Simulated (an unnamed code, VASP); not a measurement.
GaSi6P: results and run times by method

The system is an interface cell of composition GaSi6P. A run at the HSE06 level (8 atoms, 4×3×2 k mesh) took 30 min in VASP, with 1 MPI rank on an Intel Xeon.

Cell: 8 atoms, edges of 3.842, 5.433 and 7.691 Å, angles of 90°. Single points with forces and stress, computed with VASP 6.6.1. Settings: plane waves to 400 eV with PAW (Ga_d, P, Si); no spin polarisation.

Method  k mesh  Gap (eV)  Largest force (eV/Å)  Wall time  Hardware                                                 Notes
PBEsol  6×4×3   0.35      0.012                 2.4 min    1 MPI rank, Intel Xeon Platinum 8481C (Sapphire Rapids)
HSE06   4×3×2   1.04      0.174                 30 min     1 MPI rank, Intel Xeon                                   also fields on a grid

No cost ratio is given, since the runs differ in hardware and settings. The time of HSE06 includes a first step with PBE, which took 33 s. A busy host probably lengthened the run of PBEsol.

The cell is the same as above. Single point with forces, populations and analysis of states, run with the unnamed code. Settings: plane waves to 420 eV with PAW; a 4×3×2 k mesh; no spin polarisation. HSE06 result: gap 1.03 eV, largest force 0.154 eV/Å.

Each step of the HSE06 (VASP) run was launched with:
    mpirun -np 1 vasp_std > vasp.out

Each time is the wall time of a single run on a shared host, where other jobs can slow it. Gaps lie between the cell's highest filled and lowest empty level on the k mesh. Results belong to these settings; their convergence is not shown here.
